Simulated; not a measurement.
# What r²SCAN and CCSD(T) cost for C4H6B2Se

C4H6B2Se (SMILES Bc1ccc(B)[se]1) has 13 atoms, and is taken here as neutral and with spin multiplicity 1. A run at the CCSD(T)/def2-SVP level (146 basis functions) needed 28 s, on 2 threads of an AMD EPYC 9R45 (Zen 5). Every run below took under a minute.

Neighbour distances include: C–Se 1.88 Å, C–C 1.40 to 1.41 Å, B–C 1.53 Å, C–H 1.09 Å. Single points, run with an electronic-structure code. Each one ran with 2 threads of an AMD EPYC 9R45 (Zen 5).
- MP2 (def2-TZVPP, 318 functions; 15 frozen orbitals): 9.9 s; energy −2605.31441 hartree, correlation energy −1.10734 hartree
- CCSD(T) (def2-SVP, 146 functions; 15 frozen orbitals): 28 s; energy −2604.69267 hartree, correlation energy −1.00660 hartree

No ratio is drawn from the two times, since the runs differ in settings.

Another geometry was used too. Neighbour distances include: C–Se 1.88 Å, C–C 1.39 Å, B–C 1.53 Å, C–H 1.08 Å. Single point, computed with an electronic-structure code. Settings: def2-SVP (146 functions); no search from other starts. r²SCAN-D4 took 1.8 s on 2 threads of an AMD EPYC 9R45 (Zen 5). Result: energy −2606.66912 hartree, HOMO–LUMO gap 3.03 eV.

The CCSD(T)/def2-SVP run was launched with `dft run input.yaml --threads 2 --pin off --max-ram 5220MiB --events-out events.jsonl --progress --plain --runs-dir runs`.

Times are wall-clock times, each measured once on a shared host, where other jobs can slow it. The times of the program are those of a development build of December 2026. Unless noted, its times include a search for a lower state from other starts. The results hold for the settings shown, and need not be converged.
